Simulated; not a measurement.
What PBE and full CI cost for AsH

AsH has 2 atoms, and is taken here with a charge of +1 and with spin multiplicity 4, which need not be its ground state. A run at the full CI/cc-pVTZ level (57 basis functions) finished in 75 s, on 1 thread of an Intel Xeon 6975P-C (Granite Rapids). Every run below took under five minutes.

Neighbour distances: As–H 1.64 Å. The geometry need not be a minimum. Single points, computed with an electronic-structure code.

Method    Basis                        Energy (hartree)  Correlation energy (hartree)  Wall time  Hardware                                            Notes
PBE       cc-pVQZ (98 functions)       −2235.70126       –                             1.2 s      1 × NVIDIA H100 + 2 threads, AMD EPYC 7R13 (Zen 3)  unrestricted
r²SCAN    cc-pVQZ (98 functions)       −2236.03089       –                             1.4 s      1 × NVIDIA H100 + 2 threads, AMD EPYC 7R13 (Zen 3)  unrestricted; also forces
HF        cc-pVQZ (98 functions)       −2234.42629       –                             0.82 s     1 thread, AMD EPYC 7R13 (Zen 3)                     unrestricted
B3LYP     cc-pVQZ (98 functions)       −2236.07994       –                             1.3 s      1 × NVIDIA H100 + 2 threads, AMD EPYC 7R13 (Zen 3)  unrestricted
PBE0      cc-pVQZ (98 functions)       −2235.76925       –                             1.3 s      1 × NVIDIA H100 + 2 threads, AMD EPYC 7R13 (Zen 3)  unrestricted; also forces
ωB97M-V   cc-pVQZ (98 functions)       −2235.91304       –                             3.3 s      1 × NVIDIA H100 + 2 threads, AMD EPYC 7R13 (Zen 3)  unrestricted; also forces
B2PLYP    cc-pVQZ (98 functions)       −2235.63146       –                             1.8 s      1 × NVIDIA H100 + 2 threads, AMD EPYC 7R13 (Zen 3)  14 frozen orbitals; unrestricted
RPA@PBE   cc-pVQZ (98 functions)       −2234.58301       −0.17440                      1.8 s      1 × NVIDIA H100 + 2 threads, AMD EPYC 7R13 (Zen 3)  14 frozen orbitals; unrestricted
CCSD(T)   cc-pVQZ (98 functions)       −2234.51692       −0.09058                      16 s       1 thread, AMD EPYC 7R13 (Zen 3)                     14 frozen orbitals; unrestricted; also forces
CCSDT     x2c-TZVPPall (62 functions)  −2259.29120       −0.09066                      4.1 s      1 thread, Arm Neoverse V2                           14 frozen orbitals; restricted open-shell
CCSDT(Q)  cc-pVQZ (98 functions)       −2234.51760       −0.09127                      4.2 s      1 × NVIDIA H100 + 2 threads, AMD EPYC 7R13 (Zen 3)  14 frozen orbitals; unrestricted
full CI   cc-pVTZ (57 functions)       −2234.51016       –                             75 s       1 thread, Intel Xeon 6975P-C (Granite Rapids)       14 frozen orbitals; restricted open-shell

No ratio to PBE/cc-pVQZ is drawn for the higher levels, because of different hardware or settings or searches for a lower state. CCSDT(Q)/cc-pVQZ lies 0.68 millihartree below CCSD(T)/cc-pVQZ.

Another geometry was used too. No bond of normal length joins As and H, which come within 4.41 Å. The geometry need not be a minimum. Single points, computed with an electronic-structure code. Settings: unrestricted.

Method  Basis                      Energy (hartree)  Correlation energy (hartree)  Wall time  Hardware                                            Notes
PBE     cc-pVQZ (98 functions)     −2235.66602       –                             3.0 s      1 × NVIDIA H100 + 2 threads, AMD EPYC 7R13 (Zen 3)
MP2     def2-mTZVP (39 functions)  −2234.39188       −0.04633                      0.96 s     1 thread, Intel Xeon 6975P-C (Granite Rapids)       14 frozen orbitals; also forces

No cost ratio is given, since the runs differ in hardware and settings.

The full CI/cc-pVTZ run was launched with:
    dft run in.yaml --threads 1 --pin off --events-out ev --progress --plain --max-ram 2393MiB

Times are wall-clock times, each measured once on a host shared with other jobs, which makes it rough. Other jobs may have used the GPU too. The times of the program are those of a development build of December 2026. Unless noted, its times include a search for a lower state from other starts. Results belong to these settings; their convergence is not shown here.
